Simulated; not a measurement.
# C3H2AlO: results and run times by method

C3H2AlO (SMILES O=[C-]C#[C][AlH2]) has 7 atoms, and is taken here with a charge of −1 and with spin multiplicity 1. A run at the r²SCAN-D4/def2-SVPD level (123 basis functions) finished in 3.3 s, on 2 threads of an Arm Neoverse V2. Every run below took under ten seconds.

Neighbour distances: Al–C 1.92 Å, C–O 1.22 Å, C–C 1.27 to 1.31 Å, Al–H 1.60 to 1.62 Å. Single points, run with an electronic-structure code. Each run used 2 threads of an Arm Neoverse V2.

| Method | Basis | Energy (hartree) | Wall time | Notes |
| --- | --- | --- | --- | --- |
| r²SCAN-D4 | def2-SVPD (123 functions) | −432.73082 | 3.3 s | no search from other starts |
| HF | STO-3G (31 functions) | −425.86240 | 0.14 s |  |

No cost ratio is given, since the runs differ in settings.

The r²SCAN-D4/def2-SVPD run was launched with `dft run input.yaml --threads 2 --pin off --max-ram 4350MiB --events-out events.jsonl --progress --plain --runs-dir runs`.

Each time is the wall time of a single run on a shared host, where other jobs can slow it. The times of the program are those of a development build of December 2026. Unless noted, its times include a search for a lower state from other starts. The results hold for the settings shown, and need not be converged.
